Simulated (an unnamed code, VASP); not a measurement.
The cost of calculations on SiO2

The system is a crystal of composition SiO2. A run at the G₀W₀@PBEsol level (9 atoms, 6×6×2 k mesh) took 22 s in the unnamed code, on one NVIDIA H100 GPU and 2 threads of an AMD EPYC 7R13 (Zen 3).

Cell: 9 atoms, space group P6_422, edges of 5.061, 5.061 and 5.541 Å, angles of 90°, 90° and 120°, 13.66 Å³ per atom. Single points, run with the unnamed code. Settings: no spin polarisation.

Method       Basis        k mesh  Gap (eV)  Pressure (GPa)  Largest force (eV/Å)  Wall time  Hardware                                              Notes
PBE          PAW, 420 eV  5×5×4   5.72      5.0             0.248                 2.2 s      4 threads, Arm Neoverse V2                            also forces, stress and fields on a grid
r²SCAN       PAW, 500 eV  6×6×4   6.30      0.1             0.031                 12 s       2 threads, Intel Xeon Platinum 8259CL (Cascade Lake)  also forces and stress
HSE06        PAW, 420 eV  4×4×4   7.51      0.1             0.017                 24 s       1 × NVIDIA H100 + 2 threads, AMD EPYC 7R13 (Zen 3)    also forces and stress
PBE0         PAW, 420 eV  4×4×4   8.27      0.0             0.022                 20 s       1 × NVIDIA H100 + 2 threads, AMD EPYC 7R13 (Zen 3)    also forces and stress
PBE0         PAW, 420 eV  6×6×4   8.27      0.0             0.022                 72 s       1 × NVIDIA H100 + 2 threads, AMD EPYC 7R13 (Zen 3)    also forces, stress and bands on a path
G₀W₀@PBEsol  PAW, 420 eV  6×6×2   8.44      –               –                     22 s       1 × NVIDIA H100 + 2 threads, AMD EPYC 7R13 (Zen 3)    238 empty bands; screening to 90 eV; contour deformation

No ratio to PBE is drawn for the higher levels, since the runs differ in hardware and settings. The 8.44 eV of G₀W₀@PBEsol is a quasiparticle gap; its starting point has 5.63 eV.

The starting cell is the same as above. Relaxations of cell and atoms, run with VASP 6.6.1. Settings: plane waves to 600 eV with PAW (O, Si); a 5×5×4 k mesh; no spin polarisation. Hardware for each run: 1 MPI rank on an Intel Xeon Platinum 8488C (Sapphire Rapids).

Method  Relaxed volume (Å³/atom)  Gap (eV)
PBE     14.00                     5.56
r²SCAN  13.65                     6.30

The cell relaxes to 13.65 Å³ per atom with r²SCAN, against 14.00 with PBE.

The r²SCAN (VASP) run was launched with:
    mpirun -np 1 vasp_std > vasp.out

Times are wall-clock times, each measured once on a shared host, where other jobs can slow it. Other jobs may have used the GPU too. The unnamed code was a development build of December 2026, and later builds may differ in speed. Gaps are read on the k mesh, which can miss the band edges. The results hold for the settings shown, and need not be converged.
